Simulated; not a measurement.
# SiH3Cl2F: results and run times by method

SiH3Cl2F has 7 atoms, and is taken here as neutral and with spin multiplicity 1. A run at the CCSD(T)/def2-TZVPP level (199 basis functions) needed 38 s, on 4 threads of an Arm Neoverse V2. Every run below took under a minute.

Neighbour distances: Si–Cl 2.04 to 2.07 Å, Si–H 1.47 Å, F–H 0.93 Å. No bond of normal length joins SiH2Cl2 and HF, which come within 2.33 Å. The geometry need not be a minimum. Single points, computed with an electronic-structure code. Each one ran with 4 threads of an Arm Neoverse V2.

| Method | Basis | Energy (hartree) | Correlation energy (hartree) | HOMO–LUMO gap (eV) | Wall time | Notes |
| --- | --- | --- | --- | --- | --- | --- |
| BLYP-D4 | def2-TZVPP (199 functions) | −1311.71309 | – | – | 1.2 s |  |
| PBE-D4 | def2-TZVPP (199 functions) | −1311.10341 | – | – | 1.2 s |  |
| B97M-V | def2-TZVPP (199 functions) | −1311.37404 | – | – | 4.9 s |  |
| r²SCAN-D4 | def2-TZVPP (199 functions) | −1311.59724 | – | – | 2.5 s |  |
| HF | STO-3G (35 functions) | −1294.60188 | – | – | 0.10 s |  |
| B3LYP-D4 | def2-TZVPP (199 functions) | −1311.78743 | – | – | 1.7 s |  |
| PBE0-D4 | def2-TZVPP (199 functions) | −1311.20812 | – | 9.10 | 1.9 s |  |
| ωB97M-V | def2-TZVPP (199 functions) | −1311.62847 | – | – | 4.7 s |  |
| B2PLYP | def2-TZVPP (199 functions) | −1311.29159 | – | – | 2.7 s | 16 frozen orbitals |
| MP2 | def2-QZVPP (357 functions) | −1310.19442 | −0.85068 | – | 11 s | 16 frozen orbitals |
| RPA@PBE | def2-TZVPP (199 functions) | −1310.51620 | −1.26304 | – | 2.5 s | 16 frozen orbitals |
| CCSD(T) | def2-TZVPP (199 functions) | −1310.15523 | −0.85090 | – | 38 s | 16 frozen orbitals |

On like hardware and at like settings, B2PLYP/def2-TZVPP took about 2.3 times as long as PBE-D4/def2-TZVPP, RPA@PBE/def2-TZVPP about 2.1 times and CCSD(T)/def2-TZVPP about 31 times. No ratio to PBE-D4/def2-TZVPP is drawn for MP2/def2-QZVPP, since the runs differ in settings.

The CCSD(T)/def2-TZVPP run was launched with `dft run in.yaml --threads 4 --pin off --events-out ev --progress --plain --max-ram 9574MiB`.

Times are wall-clock times, each measured once on a host shared with other jobs, which makes it rough. The times of the program are those of a development build of December 2026. Unless noted, its times include a search for a lower state from other starts. Results belong to these settings; their convergence is not shown here.
